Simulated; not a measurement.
# What r²SCAN and CCSD(T) cost for CH4MgSi

CH4MgSi (SMILES [CH3][Mg][SiH]) has 7 atoms, and is taken here as neutral and with spin multiplicity 3, which need not be its ground state. A run at the CCSD(T)/def2-TZVPP level (161 basis functions) finished in 3.5 min, on 2 threads of an Intel Xeon at 2.5 GHz (Skylake/Cascade Lake). Every run below took under five minutes.

Neighbour distances: Mg–Si 2.52 Å, Mg–C 2.15 Å, Si–H 1.53 Å, C–H 1.09 to 1.10 Å. Single points, computed with an electronic-structure code. Settings: unrestricted. Hardware for each run: 2 threads of an Intel Xeon at 2.5 GHz (Skylake/Cascade Lake).
- r²SCAN-D4 (def2-SVP, 70 functions; no search from other starts): 3.3 s; energy −529.71517 hartree
- HF (STO-3G, 27 functions): 0.33 s; energy −522.32758 hartree

No cost ratio is given, since the runs differ in settings.

Another geometry was used too. Neighbour distances: Mg–Si 2.51 Å, Mg–C 2.08 Å, Si–H 1.50 Å, C–H 1.09 Å. Single point, computed with an electronic-structure code. Settings: def2-TZVPP (161 functions); unrestricted. CCSD(T) (7 frozen orbitals) took 3.5 min on 2 threads of an Intel Xeon at 2.5 GHz (Skylake/Cascade Lake). Result: energy −529.22342 hartree, correlation energy −0.52294 hartree.

The CCSD(T)/def2-TZVPP run was launched with `dft run input.yaml --threads 2 --pin off --max-ram 4350MiB --events-out events.jsonl --progress --plain --runs-dir runs`.

Each time is the wall time of a single run on a host shared with other jobs, which makes it rough. The times of the program are those of a development build of December 2026. Unless noted, its times include a search for a lower state from other starts. The results hold for the settings shown, and need not be converged.
